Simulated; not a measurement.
CClF2Ge: results and run times by method

CClF2Ge (SMILES F[C](F)=[Ge+][Cl]) has 5 atoms, and is taken here with a charge of +1 and with spin multiplicity 3, which need not be its ground state. A run at the PBE0/def2-TZVPD level (217 basis functions) took 65 s, on 1 thread of an Intel Xeon 6975P-C (Granite Rapids). Every run below took under five minutes.

Neighbour distances: Ge–Cl 2.14 Å, Ge–C 2.31 Å, C–F 1.26 Å. Single point, computed with an electronic-structure code. Settings: def2-TZVPD (217 functions); unrestricted. PBE0 took 65 s on 1 thread of an Intel Xeon 6975P-C (Granite Rapids). Result: energy −2774.04206 hartree.

Another geometry was used too. Neighbour distances: Ge–Cl 2.04 Å, Ge–C 2.27 Å, C–F 1.28 Å. Single point, computed with an electronic-structure code. Settings: def2-SVP (92 functions); unrestricted; no search from other starts. r²SCAN-D4 took 3.6 s on 1 thread of an Intel Xeon 6975P-C (Granite Rapids). Result: energy −2773.85298 hartree.

The PBE0/def2-TZVPD run was launched with:
    dft run input.yaml --threads 1 --pin off --max-ram 2610MiB --events-out events.jsonl --progress --plain --runs-dir runs

Each time is the wall time of a single run on a host shared with other jobs, which makes it rough. The times of the program are those of a development build of December 2026. Unless noted, its times include a search for a lower state from other starts. Results belong to these settings; their convergence is not shown here.
